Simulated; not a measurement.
# How long does r²SCAN take for AlSi2HF3?

AlSi2HF3 has 7 atoms, and is taken here with a charge of +1 and with spin multiplicity 1. A run at the r²SCAN-D4/def2-SVP level (101 basis functions) took 0.99 s, on 2 threads of an Intel Xeon 6975P-C (Granite Rapids). Every run below took under ten seconds.

Neighbour distances include: Si–Si 2.77 Å, Al–Si 2.47 to 2.52 Å, Si–F 1.60 Å, Al–F 1.63 to 1.66 Å. Single points, run with an electronic-structure code. Hardware for each run: 2 threads of an Intel Xeon 6975P-C (Granite Rapids).
- r²SCAN-D4 (def2-SVP, 101 functions; no search from other starts): 0.99 s; energy −1120.62295 hartree, HOMO–LUMO gap 1.27 eV
- HF (STO-3G, 43 functions): 0.18 s; energy −1104.67300 hartree

No cost ratio is given, since the runs differ in settings.

The r²SCAN-D4/def2-SVP run was launched with `dft run input.yaml --threads 2 --pin off --max-ram 4350MiB --events-out events.jsonl --progress --plain --runs-dir runs`.

Times are wall-clock times, each measured once on a shared host, where other jobs can slow it. The times of the program are those of a development build of December 2026. Unless noted, its times include a search for a lower state from other starts. The results hold for the settings shown, and need not be converged.
